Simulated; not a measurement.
# How long does HSE06 take for NaMg32Se32?

The system is a supercell of composition NaMg32Se32 with a charge of +1 per cell. A run at the HSE06 level (65 atoms, 1×1×1 shifted k mesh) took 26 s, on one NVIDIA GB200 GPU and 8 threads of an Arm Neoverse V2. Every run below took under a minute.

Cell: 65 atoms, edges of 10.899 Å, angles of 90°, 19.92 Å³ per atom. Single point with forces, populations and analysis of states, run with an electronic-structure code. Settings: plane waves to 420 eV with PAW; a 1×1×1 shifted k mesh; no spin polarisation; symmetry off. HSE06 took 26 s on one NVIDIA GB200 GPU and 8 threads of an Arm Neoverse V2. Result: gap 3.39 eV, largest force 0.059 eV/Å.

Starting cell: 65 atoms, edges of 10.899 Å, angles of 90°, 19.92 Å³ per atom. Its atoms' positions may differ from those above. Relaxation of the atoms, run with an electronic-structure code. Further output: populations. Settings: plane waves to 420 eV with PAW; a 1×1×1 shifted k mesh; no spin polarisation; symmetry off. PBEsol took 5.1 s on one NVIDIA GB200 GPU and 8 threads of an Arm Neoverse V2. Result: gap 2.45 eV.

The HSE06 run was launched with `dft run in.yaml --threads 8 --pin off --max-ram 118750MiB --runs-dir r --events-out ev --progress --plain --backend cuda --devices 0, --max-vram 170GiB`.

Each time is the wall time of a single run on a host shared with other jobs, which makes it rough. Other jobs may have used the GPU too. The times of the program are those of a development build of December 2026. Gaps lie between the cell's highest filled and lowest empty level on the k mesh. Results belong to these settings; their convergence is not shown here.
